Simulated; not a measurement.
# What HF and r²SCAN cost for C6H6ClNS

C6H6ClNS (SMILES CC(=CCl)c1nccs1) has 15 atoms, and is taken here as neutral and with spin multiplicity 1. A run at the r²SCAN-D4/def2-SVP level (164 basis functions) needed 3.3 s, on 4 threads of an Arm Neoverse V1. Every run below took under ten seconds.

Neighbour distances include: C–Cl 1.71 Å, C–S 1.71 to 1.76 Å, C–N 1.30 to 1.34 Å, C–C 1.34 to 1.50 Å. Single points, run with an electronic-structure code. Hardware for each run: 4 threads of an Arm Neoverse V1.
- r²SCAN-D4 (def2-SVP, 164 functions; no search from other starts): 3.3 s; energy −1144.67823 hartree
- HF (STO-3G, 59 functions): 0.32 s; energy −1129.36830 hartree

No ratio is drawn from the two times, since the runs differ in settings.

The r²SCAN-D4/def2-SVP run was launched with `dft run input.yaml --threads 4 --pin off --max-ram 7830MiB --events-out events.jsonl --progress --plain --runs-dir runs`.

Times are wall-clock times, each measured once on a shared host, where other jobs can slow it. The program was a development build of December 2026, and later builds may differ in speed. Unless noted, its times include a search for a lower state from other starts. The results hold for the settings shown, and need not be converged.
